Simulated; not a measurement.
# The cost of calculations on CsNa

The system is a crystal of composition CsNa. A run at the r²SCAN level (2 atoms, 12×12×12 k mesh) finished in 31 s, on 1 thread of an AMD EPYC 9R45 (Zen 5).

Cell: 2 atoms, space group Pm-3m, edges of 5.199 Å, angles of 90°, 70.28 Å³ per atom. Single points with forces, stress, bands on a path, DOS, Bader charges and populations, computed with an electronic-structure code. Settings: a 12×12×12 k mesh; no spin polarisation. Each one ran with 1 thread of an AMD EPYC 9R45 (Zen 5).
- LDA (plane waves to 420 eV with PAW): 16 s; no gap, pressure −0.5 GPa
- PBE (plane waves to 420 eV with PAW): 18 s; no gap, pressure 0.0 GPa
- r²SCAN (plane waves to 500 eV with PAW; also fields on a grid): 31 s; no gap, pressure 0.2 GPa

No ratio to PBE is drawn for r²SCAN, since the runs differ in settings.

The r²SCAN run was launched with `dft run input.yaml --threads 1 --pin off --max-ram 2560MiB --backend cpu --events-out ev --progress --plain --runs-dir out`.

Times are wall-clock times, each measured once on a host shared with other jobs, which makes it rough. The program was a development build of December 2026, and later builds may differ in speed. The results hold for the settings shown, and need not be converged.
